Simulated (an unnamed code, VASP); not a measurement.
# AuSb2: results and run times by method

The system is a crystal of composition AuSb2. A run at the HSE06 level (3 atoms, 6×6×4 k mesh) finished in 50 s in the unnamed code, on 2 threads of an Arm Neoverse V2.

Cell: 3 atoms, space group P-3m1, edges of 4.188, 4.188 and 5.052 Å, angles of 90°, 90° and 120°, 25.59 Å³ per atom. Single points with forces, stress, populations and fields on a grid, run with the unnamed code. Settings: no spin polarisation. Each one ran with 2 threads of an Arm Neoverse V2.
- PBE (plane waves to 420 eV with PAW; 10×10×8 mesh; also bands on a path, DOS and Bader charges): 33 s; no gap, pressure 0.0 GPa, largest force 0.000 eV/Å
- r²SCAN (plane waves to 500 eV with PAW; 10×10×8 mesh): 15 s; no gap, pressure −2.0 GPa, largest force 0.034 eV/Å
- HSE06 (plane waves to 420 eV with PAW; 6×6×4 mesh): 50 s; no gap, pressure −2.9 GPa, largest force 0.279 eV/Å

No ratio to PBE is drawn for r²SCAN or HSE06, since the runs differ in settings.

The cell is the same as above. Single points with forces and stress, run with VASP 6.6.1. Settings: no spin polarisation.
- PBE (plane waves to 500 eV with PAW (Au, Sb); 10×10×8 mesh; also fields on a grid): no gap, pressure −0.2 GPa, largest force 0.009 eV/Å
- r²SCAN (plane waves to 550 eV with PAW (Au, Sb); 10×10×8 mesh): no gap, pressure −2.2 GPa, largest force 0.044 eV/Å
- HSE06 (plane waves to 400 eV with PAW (Au, Sb); 6×6×4 mesh; also fields on a grid): no gap, pressure −3.8 GPa, largest force 0.239 eV/Å

The HSE06 (unnamed code) run was launched with `dft run input.yaml --threads 2 --pin off --max-ram 2662MiB --backend cpu --events-out ev --progress --plain --runs-dir out`.

Each time is the wall time of a single run on a host shared with other jobs, which makes it rough. The unnamed code was a development build of December 2026, and later builds may differ in speed. The results hold for the settings shown, and need not be converged.
